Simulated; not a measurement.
# How long does CCSD(T) take for CH6NSi?

CH6NSi (SMILES [CH2][SiH2]N) has 9 atoms, and is taken here as neutral and with spin multiplicity 2. A run at the CCSD(T)/def2-SVP level (76 basis functions) finished in 6.6 s, on 1 thread of an Intel Xeon 6975P-C (Granite Rapids). Every run below took under a minute.

Neighbour distances include: Si–N 1.77 Å, Si–C 1.87 Å, Si–H 1.50 Å, N–H 1.03 Å. Single points, run with an electronic-structure code. Settings: unrestricted. Hardware for each run: 1 thread of an Intel Xeon 6975P-C (Granite Rapids).

| Method | Basis | Energy (hartree) | Correlation energy (hartree) | Dipole (D) | Wall time | Notes |
| --- | --- | --- | --- | --- | --- | --- |
| PBE0 | def2-TZVPD (171 functions) | −385.73413 | – | 1.60 | 5.4 s | also forces |
| MP2 | def2-TZVPP (188 functions) | −385.26949 | −0.48805 | – | 4.2 s | 7 frozen orbitals |
| CCSD(T) | def2-SVP (76 functions) | −385.00793 | −0.44582 | – | 6.6 s | 7 frozen orbitals |

No ratio to PBE0/def2-TZVPD is drawn for MP2/def2-TZVPP or CCSD(T)/def2-SVP, since the runs differ in settings.

Neighbour distances at the start include: Si–N 1.69 Å, Si–C 1.73 Å, Si–H 1.49 Å, N–H 1.04 to 1.07 Å. Geometry optimisations, computed with an electronic-structure code. Settings: unrestricted.

| Method | Basis | Energy (hartree) | Dipole (D) | Wall time | Hardware |
| --- | --- | --- | --- | --- | --- |
| PBE-D4 | 6-31G* (61 functions) | −385.61498 | 1.10 | 25 s | 1 thread, Arm Neoverse V1 |
| B3LYP-D4 | def2-mTZVP (78 functions) | −385.98761 | 0.98 | 24 s | 2 threads, Arm Neoverse V1 |

No ratio is drawn from the two times, since the runs differ in hardware and settings.

Another geometry was used too. Neighbour distances include: Si–N 1.73 Å, Si–C 1.85 Å, Si–H 1.47 Å, N–H 1.01 Å. Single point, computed with an electronic-structure code. Settings: def2-SVP (76 functions); unrestricted; no search from other starts. r²SCAN-D4 took 1.9 s on 1 thread of an Intel Xeon 6975P-C (Granite Rapids). Result: energy −385.67238 hartree.

The CCSD(T)/def2-SVP run was launched with `dft run input.yaml --threads 1 --pin off --max-ram 2610MiB --events-out events.jsonl --progress --plain --runs-dir runs`.

Times are wall-clock times, each measured once on a shared host, where other jobs can slow it. The times of the program are those of a development build of December 2026. Unless noted, its times include a search for a lower state from other starts. Results belong to these settings; their convergence is not shown here.
